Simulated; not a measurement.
# The cost of calculations on TiSiH3OF3

TiSiH3OF3 has 9 atoms, and is taken here with a charge of −1 and with spin multiplicity 2. A run at the PBE0-D4/def2-TZVPD level (278 basis functions) finished in 70 s, on 4 threads of an Intel Xeon Platinum 8175M (Skylake). Every run below took under five minutes.

Neighbour distances: Ti–F 1.74 Å, Ti–O 1.76 Å, Si–O 1.68 Å, Si–H 1.49 Å. Single points, run with an electronic-structure code. Settings: def2-TZVPD (278 functions); unrestricted; no search from other starts. Each run used 4 threads of an Intel Xeon Platinum 8175M (Skylake).

| Method | Energy (hartree) | Wall time | Notes |
| --- | --- | --- | --- |
| PBE-D4 | −1515.31848 | 27 s | started from an earlier run |
| HF | −1512.80142 | 72 s | started from an earlier run |
| PBE0-D4 | −1515.34774 | 70 s |  |

No ratio to PBE-D4 is drawn for PBE0-D4, since the runs differ in settings. The highest filled level lies above zero in at least one run, where the extra charge is then held only by the finite basis.

The PBE0-D4 run was launched with `dft run in.yaml --threads 4 --pin off --events-out ev --progress --plain --max-ram 8704MiB`.

Each time is the wall time of a single run on a shared host, where other jobs can slow it. The times of the program are those of a development build of December 2026. The results hold for the settings shown, and need not be converged.
